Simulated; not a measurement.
# NiTe at 2 levels of theory: results, times and hardware

The system is a crystal of composition NiTe. A run at the r²SCAN level (2 atoms, 10×10×10 k mesh) finished in 40 s, on 2 threads of an Arm Neoverse V2.

Cell: 2 atoms, space group F-43m, edges of 4.045 Å, angles of 60°, 23.40 Å³ per atom. Single points with forces and stress, run with an electronic-structure code. Settings: a 10×10×10 k mesh. Each run used 2 threads of an Arm Neoverse V2.

| Method | Basis | Gap (eV) | Pressure (GPa) | Wall time | Notes |
| --- | --- | --- | --- | --- | --- |
| PBE | PAW, 420 eV | none | 0.0 | 2.1 s | no spin polarisation |
| r²SCAN | PAW, 500 eV | none | −2.0 | 40 s | spin-polarised; also populations and fields on a grid |

No ratio is drawn from the two times, since the runs differ in settings.

The r²SCAN run was launched with `dft run input.yaml --threads 2 --pin off --max-ram 2662MiB --backend cpu --events-out ev --progress --plain --runs-dir out`.

Times are wall-clock times, each measured once on a shared host, where other jobs can slow it. The times of the program are those of a development build of December 2026. With spin, its times can include a search for a lower state. Some runs may not have reached the lowest state. Results belong to these settings; their convergence is not shown here.
